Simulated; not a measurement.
# What PBE and HSE06 cost for Si72N96F

The system is a supercell of composition Si72N96F with a charge of −1 per cell. A run at the HSE06 level (169 atoms, 1×1×1 k mesh) took 2.9 min, on 8 threads of an Intel Xeon 6975P-C (Granite Rapids). Every run below took under five minutes.

Cell: 169 atoms, edges of 13.273, 13.273 and 11.705 Å, angles of 90°, 90° and 120°, 10.57 Å³ per atom. Single points with forces, run with an electronic-structure code. Settings: no spin polarisation. Each run used 8 threads of an Intel Xeon 6975P-C (Granite Rapids).
- PBE (plane waves to 420 eV with PAW (an earlier set); 1×1×1 shifted mesh): 17 s; gap 4.57 eV, largest force 0.025 eV/Å
- r²SCAN (plane waves to 500 eV with PAW (an earlier set); 1×1×1 mesh): 15 s; gap 4.91 eV, largest force 0.147 eV/Å
- HSE06 (plane waves to 420 eV with PAW (an earlier set); 1×1×1 mesh): 2.9 min; gap 5.72 eV, largest force 0.136 eV/Å

No ratio to PBE is drawn for r²SCAN or HSE06, since the runs differ in settings.

The HSE06 run was launched with `dft run input.yaml --threads 8 --pin off --max-ram 19783MiB --backend cpu --events-out ev --progress --plain --runs-dir out`.

Each time is the wall time of a single run on a host shared with other jobs, which makes it rough. The times of the program are those of a development build of December 2026. Gaps lie between the cell's highest filled and lowest empty level on the k mesh. The results hold for the settings shown, and need not be converged.
